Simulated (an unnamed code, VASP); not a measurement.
# What HSE06 cost for Al32N32

The system is a supercell of composition Al32N32. A run at the HSE06 level (64 atoms, 1×1×1 shifted k mesh) took 91 s in the unnamed code, on 7 threads of an Arm Neoverse V2.

Cell: 64 atoms, edges of 8.755 Å, angles of 90°, 10.49 Å³ per atom. Single point with forces, populations and analysis of states, computed with the unnamed code. Settings: plane waves to 420 eV with PAW; a 1×1×1 shifted k mesh; no spin polarisation; symmetry off. HSE06 took 91 s on 7 threads of an Arm Neoverse V2. Result: gap 3.09 eV, largest force 0.268 eV/Å.

The cell is the same as above. Single point with forces, stress and fields on a grid, run with VASP 6.6.1. Settings: plane waves to 520 eV with PAW (Al, N); a 1×1×1 shifted k mesh; no spin polarisation; symmetry off. PBEsol result: gap 1.80 eV, pressure 2.8 GPa, largest force 0.249 eV/Å.

The HSE06 run was launched with `dft run in.yaml --threads 7 --pin off --max-ram 13300MiB --runs-dir r --events-out ev --progress --plain`.

Times are wall-clock times, each measured once on a shared host, where other jobs can slow it. The unnamed code was a development build of December 2026, and later builds may differ in speed. Gaps lie between the cell's highest filled and lowest empty level on the k mesh. The 1×1×1 mesh is coarse, and a denser one would cost more. Results belong to these settings; their convergence is not shown here.
